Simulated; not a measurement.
# Timings for C6H19GeN3: PBE, HSE06 and more

C6H19GeN3 has 29 atoms, and is taken here with a charge of +1 and with spin multiplicity 2. A run at the HSE06-D4/def2-TZVP level (441 basis functions) took 7.5 s, on one NVIDIA H100 GPU and 2 threads of an AMD EPYC 7R13 (Zen 3), building on an earlier run.

Neighbour distances: Ge–N 1.85 to 1.86 Å, C–N 1.45 Å, Ge–H 1.56 Å, C–H 1.11 to 1.12 Å. Single points, computed with an electronic-structure code. Settings: def2-TZVP (441 functions); unrestricted; no search from other starts; density fitting. Each run used one NVIDIA H100 GPU and 2 threads of an AMD EPYC 7R13 (Zen 3).
- PBE-D4 (started from an earlier run): 6.5 s; energy −2480.39176 hartree
- HSE06-D4 (started from an earlier run): 7.5 s; energy −2480.45701 hartree
- PBE0-D4: 11 s; energy −2480.48072 hartree

No ratio to PBE-D4 is drawn for HSE06-D4 or PBE0-D4, because of different settings or a start from an earlier run.

The HSE06-D4 run was launched with `dft run in.yaml --threads 2 --pin off --events-out ev --progress --plain --max-ram 32768MiB --backend cuda --devices 0, --max-vram 18GiB`.

Times are wall-clock times, each measured once on a host shared with other jobs, which makes it rough. Other jobs may have used the GPU too. The times of the program are those of a development build of December 2026. The results hold for the settings shown, and need not be converged.
